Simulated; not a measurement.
# How long does PBE0 take for HfH5SO3Cl?

HfH5SO3Cl has 11 atoms, and is taken here as neutral and with spin multiplicity 1. A geometry optimisation at the PBE0-D4/def2-SVP level (135 basis functions) needed 39 s, on 4 threads of an Intel Xeon 6975P-C (Granite Rapids). Every run below took under a minute.

Neighbour distances at the start: Hf–Cl 2.49 Å, Hf–O 1.91 to 1.92 Å, S–H 1.35 to 1.38 Å, O–H 0.95 to 0.96 Å. No bond of normal length joins HfH3O3Cl and H2S, which come within 2.57 Å. Geometry optimisation, computed with an electronic-structure code. Settings: def2-SVP (135 functions); core potential. PBE0-D4 took 39 s on 4 threads of an Intel Xeon 6975P-C (Granite Rapids). Result: energy −1134.39463 hartree, dipole 2.23 D.

Neighbour distances at the start: Hf–Cl 2.50 Å, Hf–O 1.92 to 1.93 Å, S–H 1.33 to 1.37 Å, O–H 0.94 Å. No bond of normal length joins HfH3O3Cl and H2S, which come within 2.58 Å. Geometry optimisation, run with an electronic-structure code. Settings: def2-SVP (135 functions); core potential. HF took 41 s on 2 threads of an Arm Neoverse V1. Result: energy −1131.85467 hartree, dipole 2.90 D.

The PBE0-D4 run was launched with `dft run input.yaml --threads 4 --pin off --max-ram 5120MiB --backend cpu --events-out ev --progress --plain --runs-dir out`.

Times are wall-clock times, each measured once on a host shared with other jobs, which makes it rough. The program was a development build of December 2026, and later builds may differ in speed. Unless noted, its times include a search for a lower state from other starts. Results belong to these settings; their convergence is not shown here.
